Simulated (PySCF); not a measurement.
Timings for C3H9AlO2S: CAM-B3LYP and PBE0

C3H9AlO2S (SMILES C[S+]([AlH3-])CC(=O)O) has 16 atoms, and is taken here as neutral and with spin multiplicity 1. An NMR calculation at the PBE0/pcSseg-1 level (178 basis functions) took 47 s in PySCF, on 1 thread of an Arm Neoverse N1. Every run below took under five minutes.

Neighbour distances include: Al–S 2.50 Å, C–S 1.81 to 1.82 Å, C–O 1.20 to 1.33 Å, C–C 1.51 Å. TDDFT calculation with polarisability, run with PySCF 2.14.0 (with in-house routines). Settings: def2-SVPD (229 functions); density fitting; continuum solvent, acetone. CAM-B3LYP (6 singlets) took 93 s on 1 thread of an Arm Neoverse N1. Result: lowest singlet excitation 6.01 eV, HOMO–LUMO gap 9.85 eV.

The geometry is the same as above. NMR calculation, computed with PySCF 2.14.0 (with in-house routines). Settings: pcSseg-1 (178 functions); density fitting; continuum solvent, benzene. PBE0 took 47 s on 1 thread of an Arm Neoverse N1. Result: mean C shielding 105.0 ppm, mean H shielding 27.72 ppm, HOMO–LUMO gap 7.34 eV.

Each time is the wall time of a single run on a shared host, where other jobs can slow it. The results hold for the settings shown, and need not be converged.
